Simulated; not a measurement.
The cost of calculations on C2H6GaIn

C2H6GaIn (SMILES C=[C]([GaH2])[InH2]) has 10 atoms, and is taken here as neutral and with spin multiplicity 1. A run at the CCSD(T)/def2-SVP level (116 basis functions) needed 19 s, on 2 threads of an Arm Neoverse V1. Every run below took under a minute.

Neighbour distances include: In–C 2.15 Å, Ga–C 1.96 Å, C–C 1.34 Å, In–H 1.72 to 1.73 Å. Single points, computed with an electronic-structure code. Settings: core potential. Each one ran with 2 threads of an Arm Neoverse V1.

Method      Basis                       Energy (hartree)  Correlation energy (hartree)  HOMO–LUMO gap (eV)  Dipole (D)  Wall time  Notes
LDA         def2-TZVPP (244 functions)  −2190.64004       –                             2.77                –           2.6 s
revPBE-D4   def2-TZVPP (244 functions)  −2194.66393       –                             2.94                –           4.4 s
B97M-V      def2-TZVPP (244 functions)  −2194.39912       –                             3.19                –           20 s
r²SCAN-D4   def2-TZVPP (244 functions)  −2194.76538       –                             3.27                0.74        11 s       also forces
HSE06-D4    def2-TZVPP (244 functions)  −2194.39799       –                             4.01                –           7.5 s
PBE0-D4     def2-TZVPP (244 functions)  −2194.40562       –                             4.77                –           7.5 s
r²SCANh-D4  def2-TZVPP (244 functions)  −2194.73736       –                             3.97                –           12 s
PBE-QIDH    def2-TZVPP (244 functions)  −2193.84455       –                             –                   –           14 s       15 frozen orbitals
MP2         def2-TZVPP (244 functions)  −2192.48752       −0.85019                      –                   –           8.5 s      15 frozen orbitals
RPA@PBE     def2-TZVPP (244 functions)  −2192.91291       −1.34775                      –                   –           14 s       15 frozen orbitals
CCSD(T)     def2-SVP (116 functions)    −2191.92664       −0.63193                      –                   –           19 s       15 frozen orbitals

At the same numerical settings on the same kind of machine, PBE-QIDH/def2-TZVPP took about 5.4 times as long as LDA/def2-TZVPP, MP2/def2-TZVPP about 3.3 times and RPA@PBE/def2-TZVPP about 5.4 times. No ratio to LDA/def2-TZVPP is drawn for r²SCAN-D4/def2-TZVPP or CCSD(T)/def2-SVP, since the runs differ in settings.

The CCSD(T)/def2-SVP run was launched with:
    dft run in.yaml --threads 2 --pin off --events-out ev --progress --plain --max-ram 4352MiB

Each time is the wall time of a single run on a shared host, where other jobs can slow it. The times of the program are those of a development build of December 2026. Unless noted, its times include a search for a lower state from other starts. The results hold for the settings shown, and need not be converged.
